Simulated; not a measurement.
# TiMo2 at 2 levels of theory: results, times and hardware

The system is a crystal of composition TiMo2. A run at the r²SCAN level (3 atoms, 18×18×18 k mesh) took 3.8 min, on 1 thread of an Intel Xeon at 2.7 GHz.

Cell: 3 atoms, space group Fmmm, edges of 7.015, 6.817 and 2.776 Å, angles of 82.5°, 74.5° and 23.1°, 15.93 Å³ per atom. Single points with forces, stress, bands on a path, DOS, Bader charges and populations, computed with an electronic-structure code. Settings: an 18×18×18 k mesh; no spin polarisation. Each one ran with 1 thread of an Intel Xeon at 2.7 GHz.
- PBE (plane waves to 420 eV with PAW): 2.5 min; no gap, pressure 0.0 GPa, largest force 0.004 eV/Å
- r²SCAN (plane waves to 500 eV with PAW): 3.8 min; no gap, pressure −2.0 GPa, largest force 0.071 eV/Å

No cost ratio is given, since the runs differ in settings.

The r²SCAN run was launched with `dft run input.yaml --threads 1 --pin off --max-ram 2560MiB --backend cpu --events-out ev --progress --plain --runs-dir out`.

Times are wall-clock times, each measured once on a shared host, where other jobs can slow it. The program was a development build of December 2026, and later builds may differ in speed. The results hold for the settings shown, and need not be converged.
